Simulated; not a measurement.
# P2SeS at 2 levels of theory: results, times and hardware

P2SeS (SMILES [Se]=P1=PS1) has 4 atoms, and is taken here as neutral and with spin multiplicity 1. A run at the r²SCAN-D4/def2-SVP level (86 basis functions) took 2.5 s, on 2 threads of an Intel Xeon at 2.5 GHz (Skylake/Cascade Lake). Every run below took under ten seconds.

Neighbour distances: P–Se 2.08 Å, P–S 2.06 to 2.33 Å, P–P 2.02 Å. Single points, run with an electronic-structure code. Hardware for each run: 2 threads of an Intel Xeon at 2.5 GHz (Skylake/Cascade Lake).

| Method | Basis | Energy (hartree) | HOMO–LUMO gap (eV) | Wall time | Notes |
| --- | --- | --- | --- | --- | --- |
| r²SCAN-D4 | def2-SVP (86 functions) | −3481.73216 | 1.68 | 2.5 s | no search from other starts |
| HF | STO-3G (45 functions) | −3440.45823 | – | 1.0 s |  |

No ratio is drawn from the two times, since the runs differ in settings.

The r²SCAN-D4/def2-SVP run was launched with `dft run input.yaml --threads 2 --pin off --max-ram 4350MiB --events-out events.jsonl --progress --plain --runs-dir runs`.

Times are wall-clock times, each measured once on a host shared with other jobs, which makes it rough. The times of the program are those of a development build of December 2026. Unless noted, its times include a search for a lower state from other starts. Results belong to these settings; their convergence is not shown here.
